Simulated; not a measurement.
# Timings for CAlGa: PBE, CCSDTQ and more

CAlGa has 3 atoms, and is taken here with a charge of +1 and with spin multiplicity 2. A run at the CCSDTQ/cc-pVDZ level (59 basis functions) needed 7.1 min, on one NVIDIA H100 GPU and 2 threads of an AMD EPYC 7R13 (Zen 3). Every run below took under ten minutes.

Neighbour distances: Ga–Al 2.79 Å, Al–C 1.95 Å. Single points, computed with an electronic-structure code.

| Method | Basis | Energy (hartree) | Correlation energy (hartree) | Wall time | Hardware | Notes |
| --- | --- | --- | --- | --- | --- | --- |
| PBE | cc-pVTZ (107 functions) | −2204.49522 | – | 12 s | 1 × NVIDIA H100 + 2 threads, AMD EPYC 7R13 (Zen 3) | unrestricted |
| r²SCAN | cc-pVTZ (107 functions) | −2204.90462 | – | 34 s | 1 × NVIDIA H100 + 2 threads, AMD EPYC 7R13 (Zen 3) | unrestricted; also forces |
| HF | cc-pVTZ (107 functions) | −2202.70072 | – | 46 s | 1 thread, AMD EPYC 7R13 (Zen 3) | unrestricted |
| B3LYP | cc-pVTZ (107 functions) | −2205.04530 | – | 25 s | 1 × NVIDIA H100 + 2 threads, AMD EPYC 7R13 (Zen 3) | unrestricted |
| r²SCAN0 | cc-pVTZ (107 functions) | −2204.87133 | – | 13 s | 1 × NVIDIA H100 + 2 threads, AMD EPYC 7R13 (Zen 3) | unrestricted |
| ωB97M-V | cc-pVTZ (107 functions) | −2204.83302 | – | 62 s | 1 × NVIDIA H100 + 2 threads, AMD EPYC 7R13 (Zen 3) | unrestricted; also forces |
| B2PLYP | cc-pVTZ (107 functions) | −2204.40756 | – | 24 s | 1 × NVIDIA H100 + 2 threads, AMD EPYC 7R13 (Zen 3) | 20 frozen orbitals; unrestricted |
| RPA@PBE | cc-pVTZ (107 functions) | −2203.03551 | −0.39113 | 49 s | 1 × NVIDIA H100 + 2 threads, AMD EPYC 7R13 (Zen 3) | 20 frozen orbitals; unrestricted |
| CCSD(T) | cc-pVTZ (107 functions) | −2202.89308 | −0.23218 | 32 s | 1 × NVIDIA H100 + 2 threads, AMD EPYC 7R13 (Zen 3) | 20 frozen orbitals; restricted open-shell; also forces |
| CCSDT(Q) | cc-pVTZ (107 functions) | −2202.89680 | −0.23591 | 79 s | 1 × NVIDIA H100 + 2 threads, AMD EPYC 7R13 (Zen 3) | 20 frozen orbitals; restricted open-shell |
| CCSDTQ | cc-pVDZ (59 functions) | −2202.78115 | −0.20485 | 7.1 min | 1 × NVIDIA H100 + 2 threads, AMD EPYC 7R13 (Zen 3) | 20 frozen orbitals; restricted open-shell |

No ratio to PBE/cc-pVTZ is drawn for the higher levels, because of different settings or searches for a lower state. ⟨S²⟩ of the unrestricted determinant reaches 1.90, against 0.75 for a pure spin state. CCSDT(Q)/cc-pVTZ lies 3.72 millihartree below CCSD(T)/cc-pVTZ.

The CCSDTQ/cc-pVDZ run was launched with `dft run in.yaml --threads 2 --pin off --events-out ev --progress --plain --max-ram 24576MiB --backend cuda --devices 0, --max-vram 18GiB`.

Times are wall-clock times, each measured once on a host shared with other jobs, which makes it rough. Other jobs may have used the GPU too. The program was a development build of December 2026, and later builds may differ in speed. Unless noted, its times include a search for a lower state from other starts. The results hold for the settings shown, and need not be converged.
